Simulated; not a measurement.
# What HF and r²SCAN cost for Si2PH5O

Si2PH5O (SMILES [SiH]#[PH]O[SiH3]) has 9 atoms, and is taken here as neutral and with spin multiplicity 1. A run at the r²SCAN-D4/def2-SVP level (93 basis functions) finished in 4.2 s, on 1 thread of an Intel Xeon at 2.5 GHz (Skylake/Cascade Lake). Every run below took under ten seconds.

Neighbour distances include: Si–P 2.23 Å, P–O 1.67 Å, Si–O 1.63 Å, P–H 1.41 Å. Single points, computed with an electronic-structure code. Each one ran with 1 thread of an Intel Xeon at 2.5 GHz (Skylake/Cascade Lake).
- r²SCAN-D4 (def2-SVP, 93 functions; no search from other starts): 4.2 s; energy −998.05798 hartree
- HF (STO-3G, 37 functions): 0.63 s; energy −984.80410 hartree

No ratio is drawn from the two times, since the runs differ in settings.

The r²SCAN-D4/def2-SVP run was launched with `dft run input.yaml --threads 1 --pin off --max-ram 2610MiB --events-out events.jsonl --progress --plain --runs-dir runs`.

Each time is the wall time of a single run on a shared host, where other jobs can slow it. The program was a development build of December 2026, and later builds may differ in speed. Unless noted, its times include a search for a lower state from other starts. Results belong to these settings; their convergence is not shown here.
